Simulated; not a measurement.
# How long does CCSD(T) take for CH4BrGaO?

CH4BrGaO (SMILES C[O][GaH][Br]) has 8 atoms, and is taken here as neutral and with spin multiplicity 1. A run at the CCSD(T)/def2-TZVPP level (214 basis functions) took 2.5 min, on 4 threads of an Arm Neoverse V2. Every run below took under five minutes.

Neighbour distances include: Ga–Br 2.29 Å, Ga–O 1.77 Å, C–O 1.41 Å, Ga–H 1.54 Å. Single points, computed with an electronic-structure code. Each run used 4 threads of an Arm Neoverse V2.

| Method | Basis | Energy (hartree) | Correlation energy (hartree) | HOMO–LUMO gap (eV) | Dipole (D) | Wall time | Notes |
| --- | --- | --- | --- | --- | --- | --- | --- |
| LDA | def2-TZVPP (214 functions) | −4607.35564 | – | 4.64 | – | 1.0 s |  |
| revPBE-D4 | def2-TZVPP (214 functions) | −4614.47888 | – | 4.80 | – | 1.8 s |  |
| B97M-V | def2-TZVPP (214 functions) | −4614.01063 | – | 5.20 | – | 9.5 s |  |
| r²SCAN-D4 | def2-TZVPP (214 functions) | −4614.77941 | – | 5.30 | 0.71 | 4.3 s | also forces |
| HSE06-D4 | def2-TZVPP (214 functions) | −4614.18539 | – | 6.19 | – | 3.3 s |  |
| PBE0-D4 | def2-TZVPP (214 functions) | −4614.18752 | – | 6.96 | – | 3.0 s |  |
| r²SCANh-D4 | def2-TZVPP (214 functions) | −4614.76162 | – | 6.11 | – | 5.5 s |  |
| B2PLYP | def2-TZVPP (214 functions) | −4614.03124 | – | – | – | 5.0 s | 20 frozen orbitals |
| MP2 | def2-QZVPP (412 functions) | −4612.45233 | −1.50706 | – | – | 18 s | 20 frozen orbitals |
| RPA@PBE | def2-TZVPP (214 functions) | −4612.19142 | −1.41419 | – | – | 4.5 s | 20 frozen orbitals |
| CCSD(T) | def2-TZVPP (214 functions) | −4611.81279 | −0.96297 | – | – | 2.5 min | 20 frozen orbitals |

With matching settings and hardware, B2PLYP/def2-TZVPP took about 5.0 times as long as LDA/def2-TZVPP, RPA@PBE/def2-TZVPP about 4.5 times and CCSD(T)/def2-TZVPP about 150 times. No ratio to LDA/def2-TZVPP is drawn for r²SCAN-D4/def2-TZVPP or MP2/def2-QZVPP, since the runs differ in settings.

The CCSD(T)/def2-TZVPP run was launched with `dft run in.yaml --threads 4 --pin off --events-out ev --progress --plain --max-ram 10444MiB`.

Each time is the wall time of a single run on a host shared with other jobs, which makes it rough. The times of the program are those of a development build of December 2026. Unless noted, its times include a search for a lower state from other starts. Results belong to these settings; their convergence is not shown here.
